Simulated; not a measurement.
# What r²SCAN and CCSD(T) cost for C2H7AlFN

C2H7AlFN has 12 atoms, and is taken here as neutral and with spin multiplicity 1. A run at the CCSD(T)/def2-SVP level (109 basis functions) needed 22 s, on 2 threads of an AMD EPYC (Zen 3). Every run below took under a minute.

Neighbour distances include: Al–F 1.69 Å, Al–N 2.02 Å, Al–C 1.95 Å, C–N 1.55 Å. Single points, computed with an electronic-structure code. Each run used 2 threads of an AMD EPYC (Zen 3).

| Method | Basis | Energy (hartree) | Correlation energy (hartree) | Wall time | Notes |
| --- | --- | --- | --- | --- | --- |
| MP2 | def2-TZVPP (264 functions) | −476.71399 | −0.90114 | 14 s | 9 frozen orbitals |
| CCSD(T) | def2-SVP (109 functions) | −476.22435 | −0.77702 | 22 s | 9 frozen orbitals |

No ratio is drawn from the two times, since the runs differ in settings.

Another geometry was used too. Neighbour distances include: Al–F 1.66 Å, Al–N 2.04 Å, Al–C 1.98 to 1.99 Å, C–N 1.53 Å. Single point, run with an electronic-structure code. Settings: def2-SVP (109 functions); no search from other starts. r²SCAN-D4 took 4.2 s on 2 threads of an AMD EPYC (Zen 3). Result: energy −477.12801 hartree, HOMO–LUMO gap 6.39 eV.

The CCSD(T)/def2-SVP run was launched with `dft run input.yaml --threads 2 --pin off --max-ram 5220MiB --events-out events.jsonl --progress --plain --runs-dir runs`.

Each time is the wall time of a single run on a shared host, where other jobs can slow it. The program was a development build of December 2026, and later builds may differ in speed. Unless noted, its times include a search for a lower state from other starts. Results belong to these settings; their convergence is not shown here.
